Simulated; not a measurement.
# How long does CCSD(T) take for C5H5?

C5H5 (SMILES C#CC=C[CH2]) has 10 atoms, and is taken here as neutral and with spin multiplicity 2. A run at the CCSD(T)/def2-SVP level (95 basis functions) needed 23 s, on 2 threads of an Arm Neoverse V1. Every run below took under a minute.

Neighbour distances: C–C 1.22 to 1.41 Å, C–H 1.07 to 1.09 Å. Single points, computed with an electronic-structure code. Settings: unrestricted. Hardware for each run: 2 threads of an Arm Neoverse V1.
- PBE0 (def2-TZVPD, 230 functions; also forces): 9.9 s; energy −193.24267 hartree, dipole 0.39 D
- MP2 (def2-TZVPP, 225 functions; 5 frozen orbitals): 6.6 s; energy −192.95235 hartree, correlation energy −0.72621 hartree
- CCSD(T) (def2-SVP, 95 functions; 5 frozen orbitals): 23 s; energy −192.69807 hartree, correlation energy −0.68508 hartree

No ratio to PBE0/def2-TZVPD is drawn for MP2/def2-TZVPP or CCSD(T)/def2-SVP, since the runs differ in settings. ⟨S²⟩ of the unrestricted determinant reaches 1.16, against 0.75 for a pure spin state.

Another geometry was used too. Neighbour distances: C–C 1.21 to 1.40 Å, C–H 1.05 to 1.08 Å. Single point, computed with an electronic-structure code. Settings: def2-SVP (95 functions); unrestricted; no search from other starts. r²SCAN-D4 took 3.3 s on 2 threads of an Arm Neoverse V1. Result: energy −193.15175 hartree.

The CCSD(T)/def2-SVP run was launched with `dft run input.yaml --threads 2 --pin off --max-ram 4350MiB --events-out events.jsonl --progress --plain --runs-dir runs`.

Each time is the wall time of a single run on a host shared with other jobs, which makes it rough. The times of the program are those of a development build of December 2026. Unless noted, its times include a search for a lower state from other starts. Results belong to these settings; their convergence is not shown here.
